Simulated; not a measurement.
# The cost of calculations on AlBSiH4O

AlBSiH4O has 8 atoms, and is taken here as neutral and with spin multiplicity 1. A run at the CCSD(T)/def2-TZVPP level (202 basis functions) needed 57 s, on 2 threads of an Arm Neoverse V2.

Neighbour distances include: Al–Si 2.52 Å, B–Si 1.87 Å, B–O 1.31 Å, Si–H 1.57 Å. No bond of normal length joins AlBSiH2O and H2, which come within 3.24 Å. Single points, run with an electronic-structure code. Settings: def2-TZVPP (202 functions). Each run used 2 threads of an Arm Neoverse V2.

| Method | Energy (hartree) | Correlation energy (hartree) | HOMO–LUMO gap (eV) | Wall time | Notes |
| --- | --- | --- | --- | --- | --- |
| PBE-D4 | −633.99541 | – | – | 2.4 s |  |
| r²SCAN-D4 | −634.27932 | – | – | 5.5 s |  |
| B3LYP-D4 | −634.45334 | – | – | 3.4 s |  |
| PBE0-D4 | −634.04151 | – | 3.11 | 3.3 s |  |
| ωB97M-V | −634.31236 | – | – | 12 s |  |
| CCSD(T) | −633.30573 | −0.60975 | – | 57 s | 12 frozen orbitals |

On like hardware and at like settings, r²SCAN-D4 took about 2.3 times as long as PBE-D4, ωB97M-V about 5.1 times and CCSD(T) about 24 times.

The CCSD(T) run was launched with `dft run in.yaml --threads 2 --pin off --events-out ev --progress --plain --max-ram 4352MiB`.

Times are wall-clock times, each measured once on a shared host, where other jobs can slow it. The times of the program are those of a development build of December 2026. Unless noted, its times include a search for a lower state from other starts. Results belong to these settings; their convergence is not shown here.
